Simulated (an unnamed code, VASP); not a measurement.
How long does HSE06 take for GdRu?

The system is a crystal of composition GdRu. A run at the HSE06 level (2 atoms, 6×6×6 k mesh) needed 69 s in the unnamed code, on 2 threads of an Arm Neoverse V2, building on an earlier run.

Cell: 2 atoms, space group Pm-3m, edges of 3.444 Å, angles of 90°, 20.42 Å³ per atom. Single points with forces, stress and populations, computed with the unnamed code. Settings: plane waves to 420 eV with PAW. Each run used 2 threads of an Arm Neoverse V2.

Method  k mesh  Gap (eV)  Pressure (GPa)  Net moment (μB)  Wall time  Notes
PBE+U   8×8×8   none      0.1             –                5.0 s      U = 6 eV on Gd; no spin polarisation
HSE06   6×6×6   none      −2.7            7.06             69 s       spin-polarised; started from an earlier run; also fields on a grid

No cost ratio is given, since the runs differ in settings.

Another cell: 2 atoms, space group Pm-3m, edges of 3.458 Å, angles of 90°, 20.68 Å³ per atom. Single point with populations, run with VASP 6.6.1. Settings: plane waves to 800 eV with PAW (Gd, Ru_pv); a 10×10×10 k mesh; spin-polarised; r²SCAN. Result: no gap, pressure −4.0 GPa, net moment 7.00 μB.

The HSE06 run was launched with:
    dft run input.yaml --threads 2 --pin off --max-ram 2662MiB --backend cpu --events-out ev --progress --plain --runs-dir out

Times are wall-clock times, each measured once on a host shared with other jobs, which makes it rough. The times of the unnamed code are those of a development build of December 2026. With spin, its times can include a search for a lower state. Results belong to these settings; their convergence is not shown here.
